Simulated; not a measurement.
GaSi2H6O2Cl: results and run times by method

GaSi2H6O2Cl (SMILES [SiH3][O][Ga]([Cl])[O][SiH3]) has 12 atoms, and is taken here as neutral and with spin multiplicity 1. A run at the CCSD(T)/def2-SVP level (144 basis functions) took 15 s, on 4 threads of an Intel Xeon Platinum 8488C (Sapphire Rapids). Every run below took under a minute.

Neighbour distances: Ga–Cl 2.11 Å, Ga–O 1.76 Å, Si–O 1.64 Å, Si–H 1.48 to 1.49 Å. Single points, run with an electronic-structure code. Each run used 4 threads of an Intel Xeon Platinum 8488C (Sapphire Rapids).

Method     Basis                       Energy (hartree)  Correlation energy (hartree)  HOMO–LUMO gap (eV)  Dipole (D)  Wall time  Notes
LDA        def2-TZVPP (320 functions)  −3110.43433       –                             4.61                –           1.8 s
BLYP-D4    def2-TZVPP (320 functions)  −3118.43973       –                             4.80                –           2.8 s
B97M-V     def2-TZVPP (320 functions)  −3117.70667       –                             5.38                –           9.0 s
r²SCAN-D4  def2-TZVPP (320 functions)  −3118.22553       –                             5.49                0.80        6.0 s      also forces
HSE06-D4   def2-TZVPP (320 functions)  −3117.55200       –                             6.44                –           6.0 s
LC-ωPBE    def2-TZVPP (320 functions)  −3117.74239       –                             12.28               –           4.0 s
PBE0-D4    def2-TZVPP (320 functions)  −3117.58082       –                             7.22                –           5.5 s
B2PLYP     def2-TZVPP (320 functions)  −3117.56238       –                             –                   –           8.5 s      26 frozen orbitals
MP2        def2-TZVPP (320 functions)  −3115.28163       −1.12381                      –                   –           6.0 s      26 frozen orbitals
RPA@PBE    def2-TZVPP (320 functions)  −3115.89191       −1.84075                      –                   –           7.5 s      26 frozen orbitals
CCSD(T)    def2-SVP (144 functions)    −3114.31564       −0.97211                      –                   –           15 s       26 frozen orbitals

At the same numerical settings on the same kind of machine, B2PLYP/def2-TZVPP took about 4.7 times as long as LDA/def2-TZVPP, MP2/def2-TZVPP about 3.3 times and RPA@PBE/def2-TZVPP about 4.2 times. No ratio to LDA/def2-TZVPP is drawn for r²SCAN-D4/def2-TZVPP or CCSD(T)/def2-SVP, since the runs differ in settings.

The CCSD(T)/def2-SVP run was launched with:
    dft run in.yaml --threads 4 --pin off --events-out ev --progress --plain --max-ram 11315MiB

Each time is the wall time of a single run on a shared host, where other jobs can slow it. The program was a development build of December 2026, and later builds may differ in speed. Unless noted, its times include a search for a lower state from other starts. The results hold for the settings shown, and need not be converged.
